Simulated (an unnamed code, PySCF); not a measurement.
# C4H11N at 5 levels of theory: results, times and hardware

C4H11N (SMILES CCN(C)C) has 16 atoms, and is taken here as neutral and with spin multiplicity 1. An NMR calculation at the PBE0/pcSseg-2 level (334 basis functions) needed 46 s in PySCF, on 1 thread of an Arm Neoverse V1.

Neighbour distances: C–N 1.44 to 1.45 Å, C–C 1.52 Å, C–H 1.09 to 1.11 Å. NMR calculations, computed with PySCF 2.14.0 (with in-house routines). Settings: pcSseg-2 (334 functions); density fitting. Hardware for each run: 1 thread of an Arm Neoverse V1.

| Method | Mean C shielding (ppm) | Mean H shielding (ppm) | HOMO–LUMO gap (eV) | Wall time | Notes |
| --- | --- | --- | --- | --- | --- |
| KT3 | 141.1 | 29.73 | 4.81 | 64 s |  |
| B97-2 | 143.3 | 29.76 | 6.62 | 44 s |  |
| PBE0 | 143.8 | 29.66 | 6.83 | 46 s | also field gradients |
| ωB97X-D | 143.9 | 29.76 | 10.35 | 59 s |  |

On like hardware and at like settings, ωB97X-D took about as long as KT3. No ratio to KT3 is drawn for PBE0, since the runs differ in settings.

Another geometry was used too. Neighbour distances: C–N 1.45 Å, C–C 1.53 Å, C–H 1.09 to 1.10 Å. Single point, run with the unnamed code. Settings: def2-SVP (125 functions); no search from other starts. r²SCAN-D4 result: energy −213.48785 hartree.

The r²SCAN-D4/def2-SVP run was launched with `dft run input.yaml --threads 2 --pin off --max-ram 4350MiB --events-out events.jsonl --progress --plain --runs-dir runs`.

Times are wall-clock times, each measured once on a shared host, where other jobs can slow it. The unnamed code was a development build of December 2026. Results belong to these settings; their convergence is not shown here.
